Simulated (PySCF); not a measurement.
C4H3O4S at 3 levels of theory: results, times and hardware

C4H3O4S (SMILES O=S(=O)([O-])c1ccco1) has 12 atoms, and is taken here with a charge of −1 and with spin multiplicity 1. An NMR calculation at the PBE0/pcSseg-1 level (175 basis functions) took 14 s in PySCF, on 1 thread of an AMD EPYC 9R45 (Zen 5). Every run below took under a minute.

Neighbour distances include: S–O 1.46 Å, C–S 1.82 Å, C–O 1.34 to 1.35 Å, C–C 1.36 to 1.42 Å. NMR calculations, computed with PySCF 2.14.0 (with in-house routines). Settings: density fitting.

Method    Basis                     Mean C shielding (ppm)  Mean H shielding (ppm)  HOMO–LUMO gap (eV)  Wall time  Hardware                         Notes
OLYP      pcSseg-1 (175 functions)  56.8                    25.44                   3.57                35 s       1 thread, Arm Neoverse V1        also field gradients and a triplet excitation
PBE0      pcSseg-1 (175 functions)  52.3                    25.23                   6.03                14 s       1 thread, AMD EPYC 9R45 (Zen 5)
mPW1PW91  3-21G (91 functions)      91.9                    27.13                   5.79                8.3 s      1 thread, Arm Neoverse V1        also field gradients

No ratio to OLYP/pcSseg-1 is drawn for PBE0/pcSseg-1 or mPW1PW91/3-21G, since the runs differ in hardware or settings.

Each time is the wall time of a single run on a shared host, where other jobs can slow it. Results belong to these settings; their convergence is not shown here.
